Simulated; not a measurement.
# C5H14OSi: results and run times by method

C5H14OSi has 21 atoms, and is taken here with a charge of +1 and with spin multiplicity 2. A run at the MP2/def2-QZVPP level (832 basis functions) finished in 65 s, on one NVIDIA H100 GPU and 2 threads of an AMD EPYC 7R13 (Zen 3). Every run below took under five minutes.

Neighbour distances include: Si–O 1.65 Å, Si–C 1.86 to 1.87 Å, C–O 1.41 Å, C–C 1.51 Å. Single points, run with an electronic-structure code. Settings: unrestricted. Hardware for each run: one NVIDIA H100 GPU and 2 threads of an AMD EPYC 7R13 (Zen 3).

| Method | Basis | Energy (hartree) | Correlation energy (hartree) | Wall time | Notes |
| --- | --- | --- | --- | --- | --- |
| PBE-D4 | def2-TZVPP (424 functions) | −563.03792 | – | 23 s |  |
| r²SCAN-D4 | def2-TZVPP (424 functions) | −563.35722 | – | 30 s |  |
| B3LYP-D4 | def2-TZVPP (424 functions) | −563.59244 | – | 24 s |  |
| PBE0-D4 | def2-TZVPP (424 functions) | −563.09301 | – | 17 s |  |
| ωB97M-V | def2-TZVPP (424 functions) | −563.35464 | – | 30 s |  |
| B2PLYP | def2-TZVPP (424 functions) | −563.15796 | – | 27 s | 11 frozen orbitals |
| MP2 | def2-TZVPP (424 functions) | −562.35147 | −1.18798 | 15 s | 11 frozen orbitals |
| MP2 | def2-QZVPP (832 functions) | −562.45445 | −1.26861 | 65 s | 11 frozen orbitals |

No ratio to PBE-D4/def2-TZVPP is drawn for the higher levels, because of different settings or searches for a lower state.

The MP2/def2-QZVPP run was launched with `dft run in.yaml --threads 2 --pin off --events-out ev --progress --plain --max-ram 32768MiB --backend cuda --devices 0, --max-vram 18GiB`.

Each time is the wall time of a single run on a shared host, where other jobs can slow it. Other jobs may have used the GPU too. The times of the program are those of a development build of December 2026. Unless noted, its times include a search for a lower state from other starts. Results belong to these settings; their convergence is not shown here.
